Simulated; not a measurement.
# Timings for Cd3S5: PBE and r²SCAN

The system is a crystal of composition Cd3S5. A run at the r²SCAN level (8 atoms, 6×6×6 k mesh) took 20 s, on 1 thread of an AMD EPYC 9R45 (Zen 5). Every run below took under five minutes.

Cell: 8 atoms, space group P-62m, edges of 7.079, 7.079 and 5.019 Å, angles of 90°, 90° and 120°, 27.23 Å³ per atom. Single points with forces and stress, computed with an electronic-structure code. Settings: a 6×6×6 k mesh; no spin polarisation. Each run used 1 thread of an AMD EPYC 9R45 (Zen 5).
- PBE (plane waves to 420 eV with PAW; also bands on a path, DOS, Bader charges, populations and fields on a grid): 1.9 min; no gap, pressure 0.0 GPa, largest force 0.001 eV/Å
- r²SCAN (plane waves to 500 eV with PAW): 20 s; no gap, pressure −1.4 GPa, largest force 0.191 eV/Å

No cost ratio is given, since the runs differ in settings.

The r²SCAN run was launched with `dft run input.yaml --threads 1 --pin off --max-ram 2560MiB --backend cpu --events-out ev --progress --plain --runs-dir out`.

Times are wall-clock times, each measured once on a host shared with other jobs, which makes it rough. The program was a development build of December 2026, and later builds may differ in speed. The results hold for the settings shown, and need not be converged.
